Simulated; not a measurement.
# CH6AlIn: results and run times by method

CH6AlIn has 9 atoms, and is taken here with a charge of +1 and with spin multiplicity 2. A run at the CCSD(T)/def2-TZVPP level (207 basis functions) finished in 12 s, on one NVIDIA H100 GPU and 2 threads of an AMD EPYC 7R13 (Zen 3). Every run below took under a minute.

Neighbour distances include: In–C 2.16 Å, Al–C 1.93 Å, In–H 1.73 Å, Al–H 1.59 Å. Single points, computed with an electronic-structure code. Settings: unrestricted; core potential.

| Method | Basis | Energy (hartree) | Correlation energy (hartree) | Wall time | Hardware | Notes |
| --- | --- | --- | --- | --- | --- | --- |
| PBE-D4 | def2-TZVPP (207 functions) | −473.71788 | – | 11 s | 2 threads, AMD EPYC 7R13 (Zen 3) |  |
| r²SCAN-D4 | def2-TZVPP (207 functions) | −473.93403 | – | 18 s | 2 threads, AMD EPYC 7R13 (Zen 3) |  |
| B3LYP-D4 | def2-TZVPP (207 functions) | −474.02233 | – | 22 s | 2 threads, AMD EPYC 7R13 (Zen 3) |  |
| PBE0-D4 | def2-TZVPP (207 functions) | −473.74694 | – | 15 s | 2 threads, AMD EPYC 7R13 (Zen 3) |  |
| ωB97M-V | def2-TZVPP (207 functions) | −473.80036 | – | 28 s | 2 threads, AMD EPYC 7R13 (Zen 3) |  |
| B2PLYP | def2-TZVPP (207 functions) | −473.53448 | – | 21 s | 2 threads, AMD EPYC 7R13 (Zen 3) | 10 frozen orbitals |
| MP2 | def2-QZVPP (389 functions) | −472.88664 | −0.71502 | 14 s | 1 × NVIDIA H100 + 2 threads, AMD EPYC 7R13 (Zen 3) | 10 frozen orbitals |
| CCSD(T) | def2-TZVPP (207 functions) | −472.73153 | −0.57125 | 12 s | 1 × NVIDIA H100 + 2 threads, AMD EPYC 7R13 (Zen 3) | 10 frozen orbitals |

No ratio to PBE-D4/def2-TZVPP is drawn for the higher levels, because of different hardware or settings or searches for a lower state.

The CCSD(T)/def2-TZVPP run was launched with `dft run in.yaml --threads 2 --pin off --events-out ev --progress --plain --max-ram 22528MiB --backend cuda --devices 0, --max-vram 18GiB`.

Times are wall-clock times, each measured once on a host shared with other jobs, which makes it rough. Other jobs may have used the GPU too. The times of the program are those of a development build of December 2026. Unless noted, its times include a search for a lower state from other starts. The results hold for the settings shown, and need not be converged.
